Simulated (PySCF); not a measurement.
# The cost of calculations on C7H11N

C7H11N (SMILES C1=NC1C1CCCC1) has 19 atoms, and is taken here as neutral and with spin multiplicity 1. An NMR calculation at the PBE0/pcSseg-1 level (191 basis functions) took 61 s in PySCF, on 1 thread of an Arm Neoverse N1.

Neighbour distances: C–N 1.25 to 1.50 Å, C–C 1.45 to 1.54 Å, C–H 1.06 to 1.09 Å. NMR calculations, run with PySCF 2.14.0 (with in-house routines). Settings: pcSseg-1 (191 functions); density fitting. Each run used 1 thread of an Arm Neoverse N1.

| Method | Mean C shielding (ppm) | Mean H shielding (ppm) | HOMO–LUMO gap (eV) | Wall time | Notes |
| --- | --- | --- | --- | --- | --- |
| OPBE | 132.8 | 29.26 | 4.50 | 67 s |  |
| PBE0 | 130.8 | 29.33 | 6.91 | 61 s | also field gradients and fields on a grid |

No cost ratio is given, since the runs differ in settings.

Times are wall-clock times, each measured once on a shared host, where other jobs can slow it. The results hold for the settings shown, and need not be converged.
